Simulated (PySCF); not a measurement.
# WH10O7 at 4 levels of theory: results, times and hardware

WH10O7 has 18 atoms, and is taken here with a charge of +2 and with spin multiplicity 1. A run at the TPSSh level (180 basis functions) took 17 s in PySCF, on 4 threads of an AMD EPYC 9R45 (Zen 5), building on an earlier run. Every run below took under a minute.

Neighbour distances: W–O 1.79 to 2.17 Å, O–H 0.99 Å. Single points with forces, run with PySCF 2.14.0. Settings: W def2-SVP with ECP60, O def2-SVP, H def2-SVP (180 functions); density fitting; started from an earlier run. Hardware for each run: 4 threads of an AMD EPYC 9R45 (Zen 5).
- BLYP: 11 s; energy −598.67197 hartree, HOMO–LUMO gap 2.26 eV
- M06-L: 17 s; energy −598.74855 hartree, HOMO–LUMO gap 2.62 eV
- r²SCAN: 16 s; energy −598.55399 hartree, HOMO–LUMO gap 2.68 eV
- TPSSh: 17 s; energy −598.74830 hartree, HOMO–LUMO gap 3.50 eV

No ratio to BLYP is drawn for M06-L, r²SCAN or TPSSh, because of a start from an earlier run.

The TPSSh run was launched with `OMP_NUM_THREADS=4 python run.py`.

Times are wall-clock times, each measured once on a host shared with other jobs, which makes it rough. The results hold for the settings shown, and need not be converged.
